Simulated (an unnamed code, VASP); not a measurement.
# What r²SCAN cost for WMoO6

The system is a crystal of composition WMoO6. A relaxation of cell and atoms at the r²SCAN+rVV10 level (8 atoms, 8×8×4 k mesh) took 52 min in VASP, with 1 MPI rank on an AMD EPYC (Zen 5).

Starting cell: 8 atoms, space group P4/mmm, edges of 3.035, 3.035 and 7.133 Å, angles of 90°, 8.21 Å³ per atom. Relaxation of cell and atoms, computed with VASP 6.6.1. Settings: plane waves to 660 eV with PAW (Mo_sv, O, W_sv); an 8×8×4 k mesh; no spin polarisation. r²SCAN+rVV10 took 52 min with 1 MPI rank on an AMD EPYC (Zen 5). Result: relaxed volume 8.30 Å³/atom, no gap.

The time of r²SCAN+rVV10 includes a first relaxation with PBE, which took 12 min.

Starting cell: 8 atoms, space group P1, edges of 2.985, 3.068 and 7.138 Å, angles of 89.7°, 90.3° and 90.7°, 8.17 Å³ per atom. Relaxation of cell and atoms, run with the unnamed code. Settings: plane waves to 420 eV with PAW; a 6×6×4 k mesh; no spin polarisation; PBEsol. Result: relaxed volume 13.69 Å³/atom, gap 1.31 eV.

Each step of the r²SCAN+rVV10 run was launched with `mpirun -np 1 vasp_std > vasp.out`.

Each time is the wall time of a single run on a host shared with other jobs, which makes it rough. The unnamed code was a development build of December 2026. Gaps are read on the k mesh, which can miss the band edges. The results hold for the settings shown, and need not be converged.
